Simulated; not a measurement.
# Timings for BSiHOF: HF and r²SCAN

BSiHOF (SMILES [BH]O[Si]F) has 5 atoms, and is taken here as neutral and with spin multiplicity 2. A run at the r²SCAN-D4/def2-SVP level (65 basis functions) finished in 2.6 s, on 1 thread of an Intel Xeon Platinum 8375C (Ice Lake).

Neighbour distances: Si–F 1.65 Å, Si–O 1.65 Å, B–O 1.26 Å, B–H 1.17 Å. Single points, run with an electronic-structure code. Settings: unrestricted. Each one ran with 1 thread of an Intel Xeon Platinum 8375C (Ice Lake).

| Method | Basis | Energy (hartree) | Wall time | Notes |
| --- | --- | --- | --- | --- |
| r²SCAN-D4 | def2-SVP (65 functions) | −489.66383 | 2.6 s | no search from other starts |
| HF | STO-3G (25 functions) | −482.42996 | 0.24 s |  |

No ratio is drawn from the two times, since the runs differ in settings.

The r²SCAN-D4/def2-SVP run was launched with `dft run input.yaml --threads 1 --pin off --max-ram 2610MiB --events-out events.jsonl --progress --plain --runs-dir runs`.

Each time is the wall time of a single run on a shared host, where other jobs can slow it. The times of the program are those of a development build of December 2026. Unless noted, its times include a search for a lower state from other starts. The results hold for the settings shown, and need not be converged.
